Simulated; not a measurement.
GaAlHCl: results and run times by method

GaAlHCl has 4 atoms, and is taken here as neutral and with spin multiplicity 3, which need not be its ground state. A run at the CCSDT(Q)/cc-pVDZ level (68 basis functions) needed 80 s, on 1 thread of an Intel Xeon at 2.6 GHz.

Neighbour distances: Ga–Al 2.52 Å, Al–Cl 2.11 Å, Al–H 1.58 Å. Single points, computed with an electronic-structure code. Hardware for each run: 1 thread of an Intel Xeon at 2.6 GHz.

Method            Basis                   Energy (hartree)  Correlation energy (hartree)  Wall time  Notes
PBE               cc-pVDZ (68 functions)  −2627.44789       –                             4.5 s      unrestricted
r²SCAN            cc-pVDZ (68 functions)  −2627.99706       –                             11 s       unrestricted
HF                cc-pVDZ (68 functions)  −2625.25703       –                             5.5 s      unrestricted
B3LYP             cc-pVDZ (68 functions)  −2628.15217       –                             7.0 s      unrestricted
PBE0              cc-pVDZ (68 functions)  −2627.54960       –                             4.5 s      unrestricted
ωB97M-V           cc-pVDZ (68 functions)  −2627.91999       –                             20 s       unrestricted
PBE-QIDH          cc-pVDZ (68 functions)  −2626.95143       –                             4.9 s      24 frozen orbitals; unrestricted
MP2               STO-3G (37 functions)   −2595.29444       −0.03272                      19 s       19 frozen orbitals; unrestricted
RPA@PBE           cc-pVDZ (68 functions)  −2625.63399       −0.41465                      7.5 s      24 frozen orbitals; unrestricted
SC-NEVPT2(10,10)  cc-pVDZ (68 functions)  −2625.47784       –                             29 s       frozen core; restricted open-shell
CCSD(T)           cc-pVDZ (68 functions)  −2625.51962       −0.26259                      17 s       24 frozen orbitals; unrestricted
CCSDT(Q)          cc-pVDZ (68 functions)  −2625.52136       −0.26433                      80 s       24 frozen orbitals; unrestricted

No ratio to PBE/cc-pVDZ is drawn for the higher levels, because of different settings or searches for a lower state. ⟨S²⟩ of the unrestricted determinant reaches 3.00, against 2.00 for a pure spin state. CCSDT(Q)/cc-pVDZ lies 1.74 millihartree below CCSD(T)/cc-pVDZ.

The CCSDT(Q)/cc-pVDZ run was launched with:
    dft run in.yaml --threads 1 --pin off --events-out ev --progress --plain --max-ram 2393MiB

Each time is the wall time of a single run on a host shared with other jobs, which makes it rough. The times of the program are those of a development build of December 2026. Unless noted, its times include a search for a lower state from other starts. Results belong to these settings; their convergence is not shown here.
